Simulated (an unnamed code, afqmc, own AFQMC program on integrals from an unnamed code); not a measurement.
# Timings for ZrCl: PBE, CCSD(T) and more

ZrCl has 2 atoms, and is taken here as neutral and with spin multiplicity 6, which need not be its ground state. A run at the CCSD(T)/def2-QZVPP level (151 basis functions) finished in 85 s in the unnamed code, on one NVIDIA H100 GPU and 2 threads of an AMD EPYC 7R13 (Zen 3).

Neighbour distances: Zr–Cl 2.34 Å. Single points, run with the unnamed code. Settings: unrestricted; core potential.

| Method | Basis | Energy (hartree) | Correlation energy (hartree) | Wall time | Hardware | Notes |
| --- | --- | --- | --- | --- | --- | --- |
| PBE | def2-SVP (49 functions) | −506.65732 | – | 30 s | 1 thread, Arm Neoverse V1 |  |
| revPBE | def2-SVP (49 functions) | −506.79353 | – | 57 s | 1 thread, Arm Neoverse V1 |  |
| r²SCAN | def2-SVP (49 functions) | −506.83541 | – | 1.9 min | 1 thread, Arm Neoverse V1 |  |
| HF | def2-SVP (49 functions) | −505.69549 | – | 4.8 s | 1 thread, Arm Neoverse V1 |  |
| B3LYP | def2-SVP (49 functions) | −506.86355 | – | 26 s | 1 thread, Arm Neoverse V1 |  |
| PBE0 | def2-SVP (49 functions) | −506.67821 | – | 24 s | 1 thread, Arm Neoverse V1 |  |
| ωB97M-V | def2-SVP (49 functions) | −506.72257 | – | 95 s | 1 thread, Arm Neoverse V1 |  |
| B2PLYP | def2-SVP (49 functions) | −506.52176 | – | 67 s | 1 thread, Arm Neoverse V1 | 9 frozen orbitals |
| MP2 | def2-SVP (49 functions) | −505.83847 | −0.14298 | 9.5 s | 1 thread, Arm Neoverse V1 | 9 frozen orbitals |
| RPA@PBE | def2-SVP (49 functions) | −505.98003 | −0.30269 | 40 s | 1 thread, Arm Neoverse V1 | 9 frozen orbitals |
| CCSD(T) | def2-SVP (49 functions) | −505.86439 | −0.16890 | 45 s | 1 thread, Arm Neoverse V1 | 9 frozen orbitals |
| CCSD(T) | def2-QZVPP (151 functions) | −506.14747 | −0.26274 | 85 s | 1 × NVIDIA H100 + 2 threads, AMD EPYC 7R13 (Zen 3) | 9 frozen orbitals |
| CCSDT(Q) | def2-SVP (49 functions) | −505.86528 | −0.16979 | 1.8 min | 1 thread, Arm Neoverse V1 | 9 frozen orbitals |

No ratio to PBE/def2-SVP is drawn for the higher levels, because of different hardware or settings or searches for a lower state. CCSDT(Q)/def2-SVP lies 0.89 millihartree below CCSD(T)/def2-SVP.

The geometry is the same as above. Single point, computed with afqmc (an in-house AFQMC program). Settings: def2-SVP (49 functions); unrestricted; 11 correlated electrons; integrals made beforehand. AFQMC/CISD (phaseless, with the CISD trial state; statistical error 0.07 millihartree) result: energy −505.86440 hartree.

The CCSD(T)/def2-QZVPP run was launched with `dft run in.yaml --threads 2 --pin off --events-out ev --progress --plain --max-ram 24576MiB --backend cuda --devices 0, --max-vram 18GiB`.

Each time is the wall time of a single run on a host shared with other jobs, which makes it rough. Other jobs may have used the GPU too. The unnamed code was a development build of December 2026, and later builds may differ in speed. Unless noted, its times include a search for a lower state from other starts. The results hold for the settings shown, and need not be converged.
